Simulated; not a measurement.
# CH2AlBSb at 4 levels of theory: results, times and hardware

CH2AlBSb has 6 atoms, and is taken here as neutral and with spin multiplicity 2. A run at the CCSD(T)/def2-SVP level (82 basis functions) needed 43 s, on 1 thread of an AMD EPYC (Zen 3). Every run below took under a minute.

Neighbour distances include: Al–Sb 2.73 Å, B–Sb 2.19 Å, Al–C 1.98 Å, Al–B 2.17 Å. Single points, run with an electronic-structure code. Settings: unrestricted; core potential. Each run used 1 thread of an AMD EPYC (Zen 3).

| Method | Basis | Energy (hartree) | Correlation energy (hartree) | Dipole (D) | Wall time | Notes |
| --- | --- | --- | --- | --- | --- | --- |
| PBE0 | def2-TZVPD (191 functions) | −546.63634 | – | 0.98 | 41 s | also forces |
| MP2 | def2-TZVPP (182 functions) | −545.52976 | −0.64604 | – | 32 s | 11 frozen orbitals |
| CCSD(T) | def2-SVP (82 functions) | −545.13907 | −0.41705 | – | 43 s | 11 frozen orbitals |

No ratio to PBE0/def2-TZVPD is drawn for MP2/def2-TZVPP or CCSD(T)/def2-SVP, since the runs differ in settings.

Another geometry was used too. Neighbour distances include: Al–Sb 2.61 Å, B–Sb 2.18 Å, Al–C 2.01 Å, Al–B 2.20 Å. Single point, computed with an electronic-structure code. Settings: def2-SVP (82 functions); unrestricted; no search from other starts; core potential. r²SCAN-D4 took 11 s on 1 thread of an AMD EPYC (Zen 3). Result: energy −546.69579 hartree.

The CCSD(T)/def2-SVP run was launched with `dft run input.yaml --threads 1 --pin off --max-ram 2610MiB --events-out events.jsonl --progress --plain --runs-dir runs`.

Each time is the wall time of a single run on a shared host, where other jobs can slow it. The times of the program are those of a development build of December 2026. Unless noted, its times include a search for a lower state from other starts. Results belong to these settings; their convergence is not shown here.
